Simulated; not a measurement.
# What PBE and HSE06 cost for CH6O4Sn

CH6O4Sn (SMILES C[O][Sn]([OH])([OH])[OH]) has 12 atoms, and is taken here as neutral and with spin multiplicity 3, which need not be its ground state. A run at the HSE06/def2-TZVP level (241 basis functions) took 49 s, on 4 threads of an Arm Neoverse V2.

Neighbour distances: Sn–O 1.94 to 1.95 Å, C–O 1.41 Å, O–H 0.96 Å, C–H 1.09 to 1.10 Å. Single point, computed with an electronic-structure code. Settings: def2-mTZVP (169 functions); unrestricted; core potential. PBE-D3(BJ)-ATM took 44 s on 4 threads of an Arm Neoverse V2. Result: energy −556.56404 hartree.

Another geometry was used too. Neighbour distances: Sn–O 2.17 to 2.18 Å, C–O 1.58 Å, O–H 1.08 Å, C–H 1.22 to 1.23 Å. The geometry need not be a minimum. Single point with forces, run with an electronic-structure code. Settings: def2-TZVP (241 functions); unrestricted; core potential. HSE06 took 49 s on 4 threads of an Arm Neoverse V2. Result: energy −556.50791 hartree, dipole 5.31 D.

The HSE06/def2-TZVP run was launched with `dft run in.yaml --threads 4 --pin off --events-out ev --progress --plain --max-ram 11315MiB`.

Each time is the wall time of a single run on a host shared with other jobs, which makes it rough. The program was a development build of December 2026, and later builds may differ in speed. Unless noted, its times include a search for a lower state from other starts. Results belong to these settings; their convergence is not shown here.
